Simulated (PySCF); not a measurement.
# How long does PBE0 take for C5H5NOS?

C5H5NOS (SMILES CC(=S)c1ccon1) has 13 atoms, and is taken here as neutral and with spin multiplicity 1. An NMR calculation at the PBE0/pcSseg-1 level (168 basis functions) took 21 s in PySCF, on 1 thread of an Intel Xeon Platinum 8488C (Sapphire Rapids). Every run below took under a minute.

Neighbour distances include: C–S 1.63 Å, N–O 1.34 Å, C–O 1.34 Å, C–N 1.32 Å. NMR calculations, computed with PySCF 2.14.0 (with in-house routines). Settings: pcSseg-1 (168 functions); density fitting. Hardware for each run: 1 thread of an Intel Xeon Platinum 8488C (Sapphire Rapids).

| Method | Mean C shielding (ppm) | Mean H shielding (ppm) | HOMO–LUMO gap (eV) | Wall time |
| --- | --- | --- | --- | --- |
| PBE0 | 38.4 | 26.37 | 3.91 | 21 s |
| ωB97X-D | 36.2 | 26.51 | 7.49 | 29 s |

No cost ratio is given, since the runs differ in settings.

Times are wall-clock times, each measured once on a host shared with other jobs, which makes it rough. Results belong to these settings; their convergence is not shown here.
